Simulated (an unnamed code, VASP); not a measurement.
# Sn28Ge4 at 2 levels of theory: results, times and hardware

The system is an interface cell of composition Sn28Ge4. A run at the HSE06 level (32 atoms, 4×3×1 k mesh) took 50 s in the unnamed code, on one NVIDIA GB200 GPU and 8 threads of an Arm Neoverse V2.

Cell: 32 atoms, edges of 4.013, 5.676 and 42.400 Å, angles of 90°. Single point with forces, populations and analysis of states, computed with the unnamed code. Settings: plane waves to 420 eV with PAW; a 4×3×1 k mesh; no spin polarisation. HSE06 took 50 s on one NVIDIA GB200 GPU and 8 threads of an Arm Neoverse V2. Result: no gap, largest force 0.159 eV/Å.

The cell is the same as above. Single point with forces, stress and fields on a grid, run with VASP 6.6.1. Settings: plane waves to 410 eV with PAW (Ge_d, Sn_d); a 6×4×1 k mesh; no spin polarisation; PBEsol. Result: no gap, largest force 0.013 eV/Å.

The HSE06 run was launched with `dft run in.yaml --threads 8 --pin off --max-ram 118750MiB --runs-dir r --events-out ev --progress --plain --backend cuda --devices 0, --max-vram 170GiB`.

Each time is the wall time of a single run on a shared host, where other jobs can slow it. Other jobs may have used the GPU too. The times of the unnamed code are those of a development build of December 2026. Results belong to these settings; their convergence is not shown here.
